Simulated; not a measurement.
# Timings for Rb2YAgI6: PBE and r²SCAN

The system is a crystal of composition Rb2YAgI6. A run at the r²SCAN level (10 atoms, 4×4×4 k mesh) finished in 79 s, on 2 threads of an Arm Neoverse N1. Every run below took under five minutes.

Cell: 10 atoms, space group Fm-3m, edges of 8.582 Å, angles of 60°, 44.69 Å³ per atom. Single points with forces, stress, Bader charges and fields on a grid, run with an electronic-structure code. Settings: plane waves to 500 eV with PAW; a 4×4×4 k mesh; no spin polarisation. Each one ran with 2 threads of an Arm Neoverse N1.
- PBE: 66 s; gap 2.48 eV, pressure −0.1 GPa, largest force 0.017 eV/Å
- r²SCAN: 79 s; gap 3.11 eV, pressure −0.4 GPa, largest force 0.008 eV/Å

No ratio is drawn from the two times, since the runs differ in settings. The gap is 0.63 eV wider with r²SCAN than with PBE.

The r²SCAN run was launched with `dft run input.yaml --threads 2 --pin off --max-ram 4096MiB --backend cpu --events-out ev --progress --plain --runs-dir out`.

Each time is the wall time of a single run on a shared host, where other jobs can slow it. The program was a development build of December 2026, and later builds may differ in speed. Gaps are read on the k mesh, which can miss the band edges. The results hold for the settings shown, and need not be converged.
